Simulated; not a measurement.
In7Sb7: results and run times by method

The system is a slab of composition In7Sb7. A run at the r²SCAN level (14 atoms, 6×8×1 k mesh) took 87 s, on 5 threads of an Intel Xeon at 2.3 GHz. Every run below took under five minutes.

Cell: 14 atoms, edges of 6.521, 4.611 and 30.397 Å, angles of 90°. Single points with forces, computed with an electronic-structure code. Settings: no spin polarisation. Each run used 5 threads of an Intel Xeon at 2.3 GHz.

Method  Basis                         k mesh  Gap (eV)  Largest force (eV/Å)  Wall time
PBEsol  PAW (an earlier set), 420 eV  2×4×1   0.40      0.035                 16 s
r²SCAN  PAW (an earlier set), 500 eV  6×8×1   0.77      0.077                 87 s

No ratio is drawn from the two times, since the runs differ in settings.

The r²SCAN run was launched with:
    dft run input.yaml --threads 5 --pin off --max-ram 7168MiB --backend cpu --events-out ev --progress --plain --runs-dir out

Each time is the wall time of a single run on a host shared with other jobs, which makes it rough. The times of the program are those of a development build of December 2026. Gaps lie between the cell's highest filled and lowest empty level on the k mesh. Results belong to these settings; their convergence is not shown here.
